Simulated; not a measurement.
How long does r²SCAN take for BaIrGe3?

The system is a crystal of composition BaIrGe3. A relaxation of cell and atoms at the r²SCAN level (5 atoms, 12×12×12 k mesh) finished in 19 min, on 1 thread of an Arm Neoverse N1.

Starting cell: 5 atoms, space group I4mm, edges of 6.060 Å, angles of 135.6°, 135.6° and 64.5°, 21.45 Å³ per atom. Relaxations of cell and atoms, computed with an electronic-structure code. Settings: a 12×12×12 k mesh; no spin polarisation.

Method  Basis        Relaxed volume (Å³/atom)  Gap (eV)  Wall time  Hardware
PBE     PAW, 420 eV  21.75                     none      6.3 min    1 thread, Arm Neoverse V1
r²SCAN  PAW, 500 eV  21.31                     none      19 min     1 thread, Arm Neoverse N1

No ratio is drawn from the two times, since the runs differ in hardware and settings.

The r²SCAN run was launched with:
    dft run input.yaml --threads 1 --pin off --max-ram 2560MiB --backend cpu --events-out ev --progress --plain --runs-dir out

Each time is the wall time of a single run on a host shared with other jobs, which makes it rough. The program was a development build of December 2026, and later builds may differ in speed. Results belong to these settings; their convergence is not shown here.
